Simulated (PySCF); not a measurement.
# CH3F3HfO at 9 levels of theory: results, times and hardware

CH3F3HfO has 9 atoms, and is taken here as neutral and with spin multiplicity 1. A run at the CCSD(T)/def2-SVP level (117 basis functions) needed 2.3 min in PySCF, on 2 threads of an Intel Xeon 6975P-C (Granite Rapids). Every run below took under five minutes.

Neighbour distances: Hf–F 1.91 Å, Hf–O 1.89 Å, C–O 1.39 Å, C–H 1.09 Å. Single points, run with PySCF 2.14.0. Settings: density fitting; core potential. Each run used 2 threads of an Intel Xeon 6975P-C (Granite Rapids).

| Method | Basis | Energy (hartree) | Correlation energy (hartree) | HOMO–LUMO gap (eV) | Dipole (D) | Wall time | Notes |
| --- | --- | --- | --- | --- | --- | --- | --- |
| PBE-D4 | def2-TZVPP (253 functions) | −462.81181 | – | 6.32 | 2.85 | 14 s |  |
| SVWN5 | def2-TZVPP (253 functions) | −460.29492 | – | 6.27 | 3.00 | 9.9 s |  |
| r²SCAN-D4 | def2-TZVPP (253 functions) | −463.04595 | – | 7.19 | 2.88 | 23 s |  |
| B3LYP-D4 | def2-TZVPP (253 functions) | −463.23245 | – | 8.04 | 2.93 | 11 s |  |
| PBE0-D4 | def2-TZVPP (253 functions) | −462.77439 | – | 8.61 | 2.92 | 11 s |  |
| ωB97M-V | def2-TZVPP (253 functions) | −463.00891 | – | 12.15 | 2.85 | 56 s |  |
| B2PLYP | def2-TZVPP (253 functions) | −462.86317 | – | – | – | 12 s | 5 frozen orbitals |
| MP2 | def2-TZVPP (253 functions) | −462.27421 | −1.48083 | – | – | 4.5 s | 5 frozen orbitals |
| CCSD(T) | def2-SVP (117 functions) | −461.40841 | −1.15180 | – | – | 2.3 min | 5 frozen orbitals |

On like hardware and at like settings, ωB97M-V/def2-TZVPP took about 4.0 times as long as PBE-D4/def2-TZVPP, B2PLYP/def2-TZVPP about 0.85 times and MP2/def2-TZVPP about 0.32 times. A ratio under one can come from fewer iterations or a quieter host. No ratio to PBE-D4/def2-TZVPP is drawn for CCSD(T)/def2-SVP, since the runs differ in settings.

The CCSD(T)/def2-SVP run was launched with `python input.py`.

Times are wall-clock times, each measured once on a shared host, where other jobs can slow it. The results hold for the settings shown, and need not be converged.
